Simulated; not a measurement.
# How long does PBE0 take for Si2H4O?

Si2H4O (SMILES [SiH]O[SiH3]) has 7 atoms, and is taken here as neutral and with spin multiplicity 3, which need not be its ground state. A run at the PBE0/def2-TZVPD level (162 basis functions) took 8.4 s, on 1 thread of an Arm Neoverse V1. Every run below took under ten seconds.

Neighbour distances: Si–O 1.62 to 1.63 Å, Si–H 1.45 to 1.47 Å. Single points, run with an electronic-structure code. Settings: unrestricted. Each one ran with 1 thread of an Arm Neoverse V1.

| Method | Basis | Energy (hartree) | Wall time | Notes |
| --- | --- | --- | --- | --- |
| r²SCAN-D4 | def2-SVP (70 functions) | −656.23146 | 2.9 s | no search from other starts |
| HF | STO-3G (27 functions) | −647.28273 | 0.16 s |  |

No ratio is drawn from the two times, since the runs differ in settings.

Another geometry was used too. Neighbour distances: Si–O 1.67 Å, Si–H 1.49 to 1.56 Å. Single point, computed with an electronic-structure code. Settings: def2-TZVPD (162 functions); unrestricted. PBE0 took 8.4 s on 1 thread of an Arm Neoverse V1. Result: energy −656.28924 hartree.

The PBE0/def2-TZVPD run was launched with `dft run input.yaml --threads 1 --pin off --max-ram 2610MiB --events-out events.jsonl --progress --plain --runs-dir runs`.

Each time is the wall time of a single run on a host shared with other jobs, which makes it rough. The program was a development build of December 2026, and later builds may differ in speed. Unless noted, its times include a search for a lower state from other starts. Results belong to these settings; their convergence is not shown here.
